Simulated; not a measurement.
# CHClFNSi at 5 levels of theory: results, times and hardware

CHClFNSi (SMILES N#C[SiH](F)Cl) has 6 atoms, and is taken here as neutral and with spin multiplicity 1. A run at the B3LYP/6-31G* level (85 basis functions) finished in 4.5 s, on 1 thread of an AMD EPYC 9R45 (Zen 5).

Neighbour distances include: Si–Cl 2.02 Å, Si–F 1.58 Å, Si–C 1.84 Å, C–N 1.15 Å. Single points with forces, run with an electronic-structure code. Hardware for each run: 1 thread of an AMD EPYC 9R45 (Zen 5).

| Method | Basis | Energy (hartree) | HOMO–LUMO gap (eV) | Dipole (D) | Wall time |
| --- | --- | --- | --- | --- | --- |
| BLYP | cc-pVTZ (172 functions) | −943.16955 | 6.29 | 2.55 | 8.7 s |
| HF | def2-TZVP (173 functions) | −941.00160 | 15.61 | 2.82 | 8.1 s |
| B3LYP | 6-31G* (85 functions) | −943.08536 | 8.31 | 2.44 | 4.5 s |
| CAM-B3LYP | cc-pVTZ (172 functions) | −943.15842 | 11.27 | 2.65 | 13 s |
| PBE0 | def2-SVP (83 functions) | −942.22317 | 8.78 | 2.49 | 3.6 s |

At the same numerical settings on the same kind of machine, CAM-B3LYP/cc-pVTZ took about 1.4 times as long as BLYP/cc-pVTZ. No ratio to BLYP/cc-pVTZ is drawn for B3LYP/6-31G* or PBE0/def2-SVP, since the runs differ in settings.

The B3LYP/6-31G* run was launched with `dft run in.yaml --threads 1 --pin off --max-ram 2610MiB --events-out events.jsonl --progress --plain --runs-dir runs`.

Times are wall-clock times, each measured once on a shared host, where other jobs can slow it. The times of the program are those of a development build of December 2026. Unless noted, its times include a search for a lower state from other starts. Results belong to these settings; their convergence is not shown here.
